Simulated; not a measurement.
# How long does r²SCAN take for PdAsF5?

The system is a crystal of composition PdAsF5. A relaxation of cell and atoms at the r²SCAN+rVV10 level (7 atoms, 8×8×8 k mesh) needed 72 s, on 4 threads of an Arm Neoverse V1. Every run below took under five minutes.

Starting cell: 7 atoms, space group Immm, edges of 5.528 Å, angles of 137.8°, 107.8° and 87.4°, 14.82 Å³ per atom. Relaxation of cell and atoms, run with an electronic-structure code. Settings: plane waves to 500 eV with PAW; an 8×8×8 k mesh; no spin polarisation. r²SCAN+rVV10 took 72 s on 4 threads of an Arm Neoverse V1. Result: relaxed volume 14.71 Å³/atom, no gap.

Starting cell: 7 atoms, space group Immm, edges of 5.347 Å, angles of 139.3°, 106.4° and 87.7°, 13.13 Å³ per atom. Relaxation of cell and atoms, run with an electronic-structure code. Settings: plane waves to 420 eV with PAW; a 6×6×6 k mesh; no spin polarisation. PBEsol took 39 s on 4 threads of an Arm Neoverse V1. Result: relaxed volume 14.82 Å³/atom, no gap.

The r²SCAN+rVV10 run was launched with `dft run input.yaml --threads 4 --pin off --max-ram 4608MiB --backend cpu --events-out ev --progress --plain --runs-dir out`.

Each time is the wall time of a single run on a shared host, where other jobs can slow it. The times of the program are those of a development build of December 2026. Results belong to these settings; their convergence is not shown here.
